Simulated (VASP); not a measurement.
# Na4FeO3: results and run times by method

The system is a crystal of composition Na4FeO3. A run at the r²SCAN level (16 atoms, 4×4×3 k mesh) took 13 min in VASP, with 4 MPI ranks on an Intel Xeon 6975P-C (Granite Rapids).

Cell: 16 atoms, space group Cc, edges of 6.130, 6.130 and 8.181 Å, angles of 111°, 111° and 55.9°, 14.54 Å³ per atom. Single points with forces, stress, populations and field gradients, run with VASP 6.6.1. Settings: a 4×4×3 k mesh; spin-polarised.
- PBE+U (plane waves to 520 eV with PAW (Fe, Na_pv, O); U = 5 eV on Fe): 5.0 min with 4 MPI ranks on an Intel Xeon Platinum 8488C (Sapphire Rapids); gap 1.55 eV, pressure 3.8 GPa, largest force 0.560 eV/Å, net moment 0.00 μB
- r²SCAN (plane waves to 580 eV with PAW (Fe, Na_pv, O)): 13 min with 4 MPI ranks on an Intel Xeon 6975P-C (Granite Rapids); gap 0.98 eV, pressure 0.1 GPa, largest force 0.046 eV/Å, net moment 8.00 μB

No ratio is drawn from the two times, since the runs differ in hardware and settings. The time of r²SCAN includes a first step with PBE, which took 4.5 min.

Each step of the r²SCAN run was launched with `mpirun -np 4 vasp_std > vasp.out`.

Each time is the wall time of a single run on a shared host, where other jobs can slow it. Gaps are read on the k mesh, which can miss the band edges. The results hold for the settings shown, and need not be converged.
